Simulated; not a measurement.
# Timings for SiNSeF: HF and r²SCAN

SiNSeF (SMILES [F].[Si][N][Se]) has 4 atoms, and is taken here as neutral and with spin multiplicity 3, which need not be its ground state. A run at the r²SCAN-D4/def2-SVP level (78 basis functions) took 6.9 s, on 1 thread of an Intel Xeon at 2.5 GHz (Skylake/Cascade Lake). Every run below took under a minute.

Neighbour distances: N–Se 1.68 Å, Si–N 1.63 Å. No bond of normal length joins F and SiNSe, which come within 2.23 Å. Single points, run with an electronic-structure code. Settings: unrestricted. Each run used 1 thread of an Intel Xeon at 2.5 GHz (Skylake/Cascade Lake).
- r²SCAN-D4 (def2-SVP, 78 functions; no search from other starts): 6.9 s; energy −2844.91925 hartree
- HF (STO-3G, 37 functions): 18 s; energy −2810.79186 hartree

No cost ratio is given, since the runs differ in settings. ⟨S²⟩ of the unrestricted determinant reaches 2.52, against 2.00 for a pure spin state.

The r²SCAN-D4/def2-SVP run was launched with `dft run input.yaml --threads 1 --pin off --max-ram 2610MiB --events-out events.jsonl --progress --plain --runs-dir runs`.

Each time is the wall time of a single run on a shared host, where other jobs can slow it. The program was a development build of December 2026, and later builds may differ in speed. Unless noted, its times include a search for a lower state from other starts. The results hold for the settings shown, and need not be converged.
